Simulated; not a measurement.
Timings for Pb3Sn5O16: PBEsol and HSE06

The system is a periodic cell of composition Pb3Sn5O16. A run at the HSE06 level (72 atoms, 1×1×1 k mesh) took 18 s, on one NVIDIA GB200 GPU and 8 threads of an Arm Neoverse V2. Every run below took under a minute.

Cell: 72 atoms, space group P1, edges of 9.708, 9.708 and 9.848 Å, angles of 90°, 12.89 Å³ per atom. Single point with forces, populations and analysis of states, computed with an electronic-structure code. Settings: plane waves to 420 eV with PAW; a 1×1×1 k mesh; no spin polarisation. HSE06 took 18 s on one NVIDIA GB200 GPU and 8 threads of an Arm Neoverse V2. Result: gap 1.48 eV, largest force 0.244 eV/Å.

Starting cell: 72 atoms, space group P1, edges of 9.712, 9.712 and 9.862 Å, angles of 90°, 12.92 Å³ per atom. Relaxation of the atoms and part of the cell, computed with an electronic-structure code. Further output: populations. Settings: plane waves to 420 eV with PAW; a 1×1×1 shifted k mesh; no spin polarisation; symmetry off. PBEsol took 5.9 s on one NVIDIA GB200 GPU and 8 threads of an Arm Neoverse V2. Result: relaxed volume 12.89 Å³/atom, gap 1.21 eV.

The HSE06 run was launched with:
    dft run in.yaml --threads 8 --pin off --max-ram 118750MiB --runs-dir r --events-out ev --progress --plain --backend cuda --devices 0, --max-vram 170GiB

Times are wall-clock times, each measured once on a shared host, where other jobs can slow it. Other jobs may have used the GPU too. The times of the program are those of a development build of December 2026. Gaps are read on the k mesh, which can miss the band edges. The results hold for the settings shown, and need not be converged.
